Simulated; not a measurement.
# Be2ZnSe at 2 levels of theory: results, times and hardware

The system is a crystal of composition Be2ZnSe. A run at the r²SCAN level (12 atoms, 12×12×4 k mesh) finished in 2.7 min, on 1 thread of an Intel Xeon 6975P-C (Granite Rapids).

Cell: 12 atoms, space group P3, edges of 3.937, 3.937 and 14.217 Å, angles of 90°, 90° and 120°, 15.91 Å³ per atom. Single points with forces and stress, computed with an electronic-structure code. Settings: no spin polarisation. Hardware for each run: 1 thread of an Intel Xeon 6975P-C (Granite Rapids).

| Method | Basis | k mesh | Gap (eV) | Pressure (GPa) | Largest force (eV/Å) | Wall time |
| --- | --- | --- | --- | --- | --- | --- |
| PBE | PAW, 420 eV | 6×6×2 | none | 0.0 | 0.036 | 9.3 s |
| r²SCAN | PAW, 500 eV | 12×12×4 | none | −1.3 | 0.191 | 2.7 min |

No cost ratio is given, since the runs differ in settings.

The r²SCAN run was launched with `dft run input.yaml --threads 1 --pin off --max-ram 2560MiB --backend cpu --events-out ev --progress --plain --runs-dir out`.

Each time is the wall time of a single run on a host shared with other jobs, which makes it rough. The program was a development build of December 2026, and later builds may differ in speed. The results hold for the settings shown, and need not be converged.
